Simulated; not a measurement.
# C10H22S at 11 levels of theory: results, times and hardware

C10H22S (SMILES CCCCCCCCCCS) has 33 atoms, and is taken here as neutral and with spin multiplicity 1. A run at the CCSD(T)/def2-TZVPP level (660 basis functions) took 1.7 min, on one NVIDIA H100 GPU and 11 threads of an AMD EPYC 7R13 (Zen 3).

Neighbour distances: C–S 1.82 Å, C–C 1.52 Å, S–H 1.34 Å, C–H 1.09 to 1.10 Å. Single points, run with an electronic-structure code. Hardware for each run: one NVIDIA H100 GPU and 11 threads of an AMD EPYC 7R13 (Zen 3).

| Method | Basis | Energy (hartree) | Correlation energy (hartree) | HOMO–LUMO gap (eV) | Dipole (D) | Wall time | Notes |
| --- | --- | --- | --- | --- | --- | --- | --- |
| LDA | def2-TZVPP (660 functions) | −787.54725 | – | 4.92 | – | 2.6 s |  |
| revPBE-D4 | def2-TZVPP (660 functions) | −792.55447 | – | 5.04 | – | 3.9 s |  |
| B97M-V | def2-TZVPP (660 functions) | −792.58937 | – | 5.55 | – | 3.3 s |  |
| r²SCAN-D4 | def2-TZVPP (660 functions) | −792.40036 | – | 5.64 | 1.61 | 3.4 s | also forces |
| HSE06-D4 | def2-TZVPP (660 functions) | −792.03354 | – | 6.40 | – | 4.8 s |  |
| PBE0-D4 | def2-TZVPP (660 functions) | −792.06839 | – | 7.18 | – | 2.6 s |  |
| r²SCANh-D4 | def2-TZVPP (660 functions) | −792.38866 | – | 6.44 | – | 5.5 s |  |
| PBE-QIDH | def2-TZVPP (660 functions) | −791.91397 | – | – | – | 4.1 s | 15 frozen orbitals |
| MP2 | def2-QZVPP (1300 functions) | −791.27255 | −2.05752 | – | – | 8.0 s | 15 frozen orbitals |
| RPA@PBE | def2-TZVPP (660 functions) | −792.33980 | −3.26043 | – | – | 4.5 s | 15 frozen orbitals |
| CCSD(T) | def2-TZVPP (660 functions) | −791.32685 | −2.14154 | – | – | 1.7 min | 15 frozen orbitals |

No ratio to LDA/def2-TZVPP is drawn for the higher levels, because of different settings or a GPU on a shared host.

The CCSD(T)/def2-TZVPP run was launched with `dft run in.yaml --threads 11 --pin off --events-out ev --progress --plain --max-ram 174080MiB --backend cuda --devices 0, --max-vram 75GiB`.

Each time is the wall time of a single run on a shared host, where other jobs can slow it. The times of the program are those of a development build of December 2026. Unless noted, its times include a search for a lower state from other starts. The results hold for the settings shown, and need not be converged.
